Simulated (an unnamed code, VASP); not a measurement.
# What PBE and r²SCAN cost for PrB6

The system is a crystal of composition PrB6. A run at the r²SCAN level (7 atoms, 8×8×8 k mesh) finished in 17 min in VASP, with 1 MPI rank on an Intel Xeon Platinum 8259CL (Cascade Lake).

Starting cell: 7 atoms, space group Pm-3m, edges of 4.141 Å, angles of 90°, 10.14 Å³ per atom. Relaxation of cell and atoms, computed with the unnamed code. Settings: plane waves to 660 eV with PAW (another set); a 10×10×10 k mesh; no spin polarisation; PBE. Result: relaxed volume 10.18 Å³/atom, no gap.

Another cell: 7 atoms, space group Pm-3m, edges of 4.148 Å, angles of 90°, 10.20 Å³ per atom. Single point with forces, stress and populations, computed with VASP 6.6.1. Settings: plane waves to 520 eV with PAW (B, Pr); an 8×8×8 k mesh; spin-polarised. r²SCAN took 17 min with 1 MPI rank on an Intel Xeon Platinum 8259CL (Cascade Lake). Result: no gap, pressure −5.3 GPa, largest force 0.353 eV/Å.

The time of r²SCAN includes a first step with PBE, which took 3.0 min.

Each step of the r²SCAN run was launched with `mpirun -np 1 vasp_std > vasp.out`.

Times are wall-clock times, each measured once on a shared host, where other jobs can slow it. Some runs may not have reached the lowest state. The results hold for the settings shown, and need not be converged.
